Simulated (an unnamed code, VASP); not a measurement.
The cost of calculations on LuAgTe2

The system is a crystal of composition LuAgTe2. A relaxation of cell and atoms at the r²SCAN+rVV10 level (8 atoms, 6×6×6 k mesh) needed 2.6 min in the unnamed code, on 4 threads of an Arm Neoverse V1.

Starting cell: 8 atoms, space group I4_1/amd, edges of 7.404 Å, angles of 132.5°, 132.5° and 69.4°, 27.02 Å³ per atom. Relaxation of cell and atoms, computed with the unnamed code. Settings: plane waves to 500 eV with PAW; a 6×6×6 k mesh; no spin polarisation. r²SCAN+rVV10 took 2.6 min on 4 threads of an Arm Neoverse V1. Result: relaxed volume 27.90 Å³/atom, gap 0.34 eV.

The cell is the same as at the start above. Single point with forces and stress, computed with VASP 6.6.1. Settings: plane waves to 600 eV with PAW (Ag, Lu, Te); a 6×6×6 k mesh; no spin polarisation; PBEsol. Result: no gap, pressure 0.1 GPa, largest force 0.017 eV/Å.

The r²SCAN+rVV10 run was launched with:
    dft run input.yaml --threads 4 --pin off --max-ram 4608MiB --backend cpu --events-out ev --progress --plain --runs-dir out

Each time is the wall time of a single run on a host shared with other jobs, which makes it rough. The unnamed code was a development build of December 2026, and later builds may differ in speed. Gaps are read on the k mesh, which can miss the band edges. Results belong to these settings; their convergence is not shown here.
